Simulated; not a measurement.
# Timings for C4H7FO2S: r²SCAN, CCSD(T) and more

C4H7FO2S (SMILES COC(=S)OC(C)F) has 15 atoms, and is taken here as neutral and with spin multiplicity 1. A run at the CCSD(T)/def2-SVP level (151 basis functions) finished in 49 s, on 4 threads of an Arm Neoverse V1. Every run below took under a minute.

Neighbour distances include: C–S 1.64 Å, C–F 1.37 Å, C–O 1.32 to 1.43 Å, C–C 1.50 Å. Single points, computed with an electronic-structure code. Each one ran with 4 threads of an Arm Neoverse V1.

| Method | Basis | Energy (hartree) | Correlation energy (hartree) | HOMO–LUMO gap (eV) | Dipole (D) | Wall time | Notes |
| --- | --- | --- | --- | --- | --- | --- | --- |
| PBE0 | def2-SVPD (232 functions) | −804.14484 | – | 5.91 | 2.19 | 7.5 s | also forces |
| MP2 | def2-TZVPP (357 functions) | −803.96894 | −1.55554 | – | – | 11 s | 12 frozen orbitals |
| CCSD(T) | def2-SVP (151 functions) | −803.11641 | −1.32192 | – | – | 49 s | 12 frozen orbitals |

No ratio to PBE0/def2-SVPD is drawn for MP2/def2-TZVPP or CCSD(T)/def2-SVP, since the runs differ in settings.

Another geometry was used too. Neighbour distances include: C–S 1.63 Å, C–F 1.37 Å, C–O 1.32 to 1.42 Å, C–C 1.51 Å. Single point, run with an electronic-structure code. Settings: def2-SVP (151 functions); no search from other starts. r²SCAN-D4 took 2.4 s on 4 threads of an Arm Neoverse V1. Result: energy −804.45347 hartree.

The CCSD(T)/def2-SVP run was launched with `dft run input.yaml --threads 4 --pin off --max-ram 7830MiB --events-out events.jsonl --progress --plain --runs-dir runs`.

Times are wall-clock times, each measured once on a host shared with other jobs, which makes it rough. The program was a development build of December 2026, and later builds may differ in speed. Unless noted, its times include a search for a lower state from other starts. Results belong to these settings; their convergence is not shown here.
